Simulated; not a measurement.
# Timings for C2H10B2S: r²SCAN, CCSD(T) and more

C2H10B2S has 15 atoms, and is taken here as neutral and with spin multiplicity 1. A run at the CCSD(T)/def2-SVP level (124 basis functions) needed 19 s, on 2 threads of an AMD EPYC 7R43 (Zen 3).

Neighbour distances include: B–S 1.94 Å, B–C 1.59 Å, B–B 1.99 Å, S–H 1.35 Å. Single points, computed with an electronic-structure code. Hardware for each run: 2 threads of an AMD EPYC 7R43 (Zen 3).
- PBE0 (def2-SVPD, 187 functions; also forces): 9.6 s; energy −529.63682 hartree, HOMO–LUMO gap 8.64 eV, dipole 1.45 D
- MP2 (def2-TZVPP, 306 functions; 9 frozen orbitals): 12 s; energy −529.32219 hartree, correlation energy −0.79301 hartree
- CCSD(T) (def2-SVP, 124 functions; 9 frozen orbitals): 19 s; energy −528.99063 hartree, correlation energy −0.73650 hartree

No ratio to PBE0/def2-SVPD is drawn for MP2/def2-TZVPP or CCSD(T)/def2-SVP, since the runs differ in settings.

Another geometry was used too. Neighbour distances include: B–S 1.93 to 1.94 Å, B–C 1.60 Å, B–B 2.09 Å, S–H 1.34 Å. Single point, computed with an electronic-structure code. Settings: def2-SVP (124 functions); no search from other starts. r²SCAN-D4 took 4.2 s on 2 threads of an AMD EPYC 7R43 (Zen 3). Result: energy −529.81887 hartree.

The CCSD(T)/def2-SVP run was launched with `dft run input.yaml --threads 2 --pin off --max-ram 4350MiB --events-out events.jsonl --progress --plain --runs-dir runs`.

Each time is the wall time of a single run on a shared host, where other jobs can slow it. The program was a development build of December 2026, and later builds may differ in speed. Unless noted, its times include a search for a lower state from other starts. Results belong to these settings; their convergence is not shown here.
